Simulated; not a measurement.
# How long does CCSDTQ take for HF?

HF has 2 atoms, and is taken here with a charge of −1 and with spin multiplicity 2. A run at the CCSDTQ/aug-cc-pVDZ level (32 basis functions) needed 23 s, on one NVIDIA H100 GPU and 2 threads of an AMD EPYC 7R13 (Zen 3). Every run below took under a minute.

Neighbour distances: F–H 1.00 Å. Single points, computed with an electronic-structure code. Settings: aug-cc-pVDZ (32 functions); unrestricted.

| Method | Energy (hartree) | Correlation energy (hartree) | Wall time | Hardware | Notes |
| --- | --- | --- | --- | --- | --- |
| PBE | −100.34141 | – | 0.51 s | 1 thread, AMD EPYC 7R13 (Zen 3) |  |
| r²SCAN | −100.38932 | – | 1.0 s | 1 thread, AMD EPYC 7R13 (Zen 3) | also forces |
| HF | −99.99223 | – | 0.09 s | 1 thread, AMD EPYC 7R13 (Zen 3) |  |
| B3LYP | −100.43834 | – | 0.48 s | 1 thread, AMD EPYC 7R13 (Zen 3) |  |
| r²SCAN0 | −100.37441 | – | 0.61 s | 1 thread, AMD EPYC 7R13 (Zen 3) |  |
| ωB97M-V | −100.39819 | – | 0.94 s | 1 thread, AMD EPYC 7R13 (Zen 3) | also forces |
| B2PLYP | −100.36352 | – | 0.33 s | 1 thread, AMD EPYC 7R13 (Zen 3) | 1 frozen orbital |
| RPA@PBE | −100.32426 | −0.34284 | 1.0 s | 1 thread, AMD EPYC 7R13 (Zen 3) | 1 frozen orbital |
| CCSD(T) | −100.23261 | −0.24036 | 0.90 s | 1 thread, AMD EPYC 7R13 (Zen 3) | 1 frozen orbital; also forces |
| CCSDT(Q) | −100.23330 | −0.24105 | 4.6 s | 1 thread, AMD EPYC 7R13 (Zen 3) | 1 frozen orbital |
| CCSDTQ | −100.23326 | −0.24102 | 23 s | 1 × NVIDIA H100 + 2 threads, AMD EPYC 7R13 (Zen 3) | 1 frozen orbital |

No ratio to PBE is drawn for the higher levels, because of different hardware or settings or searches for a lower state. The highest filled level lies above zero in at least one run, where the extra charge is then held only by the finite basis. CCSDTQ lies 0.65 millihartree below CCSD(T).

The CCSDTQ run was launched with `dft run in.yaml --threads 2 --pin off --events-out ev --progress --plain --max-ram 24576MiB --backend cuda --devices 0, --max-vram 18GiB`.

Each time is the wall time of a single run on a host shared with other jobs, which makes it rough. Other jobs may have used the GPU too. The program was a development build of December 2026, and later builds may differ in speed. Unless noted, its times include a search for a lower state from other starts. Results belong to these settings; their convergence is not shown here.
